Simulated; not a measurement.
# KAlB4H16 at 2 levels of theory: results, times and hardware

The system is a periodic cell of composition KAlB4H16. A run at the r²SCAN level (44 atoms, 4×4×4 k mesh) took 2.4 min, on 1 thread of an Arm Neoverse V2. Every run below took under five minutes.

Cell: 44 atoms, space group Fddd, edges of 10.021, 8.920 and 8.375 Å, angles of 70.7°, 57.2° and 52.1°, 11.28 Å³ per atom. Single points with forces, stress, populations and field gradients, computed with an electronic-structure code. Settings: a 4×4×4 k mesh; no spin polarisation. Each run used 1 thread of an Arm Neoverse V2.

| Method | Basis | Gap (eV) | Pressure (GPa) | Largest force (eV/Å) | Wall time | Notes |
| --- | --- | --- | --- | --- | --- | --- |
| PBE | PAW, 420 eV | 6.63 | −0.1 | 0.104 | 71 s | also fields on a grid |
| r²SCAN | PAW, 500 eV | 7.26 | −1.2 | 0.196 | 2.4 min |  |

No ratio is drawn from the two times, since the runs differ in settings.

The r²SCAN run was launched with `dft run input.yaml --threads 1 --pin off --max-ram 2560MiB --backend cpu --events-out ev --progress --plain --runs-dir out`.

Each time is the wall time of a single run on a shared host, where other jobs can slow it. The program was a development build of December 2026, and later builds may differ in speed. Gaps are read on the k mesh, which can miss the band edges. Results belong to these settings; their convergence is not shown here.
